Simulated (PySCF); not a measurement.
# How long does PBE0 take for C6H10OS2?

C6H10OS2 (SMILES CC(=O)C1SCCCS1) has 19 atoms, and is taken here as neutral and with spin multiplicity 1. A run at the PBE0/def2-SVP level (184 basis functions) finished in 24 s in PySCF, on 1 thread of an Arm Neoverse N1. Every run below took under five minutes.

Neighbour distances: C–S 1.82 to 1.83 Å, C–O 1.20 Å, C–C 1.50 to 1.52 Å, C–H 1.09 Å. Single point, run with PySCF 2.14.0 (with in-house routines). Settings: def2-SVP (184 functions); density fitting. PBE0 took 24 s on 1 thread of an Arm Neoverse N1. Result: energy −1105.14935 hartree, HOMO–LUMO gap 5.60 eV, dipole 3.66 D.

The geometry is the same as above. NMR calculation, run with PySCF 2.14.0 (with in-house routines). Settings: 6-31G* (154 functions); density fitting. KT2 took 61 s on 1 thread of an Arm Neoverse N1. Result: mean C shielding 132.6 ppm, mean H shielding 29.58 ppm, HOMO–LUMO gap 3.43 eV.

Each time is the wall time of a single run on a shared host, where other jobs can slow it. The results hold for the settings shown, and need not be converged.
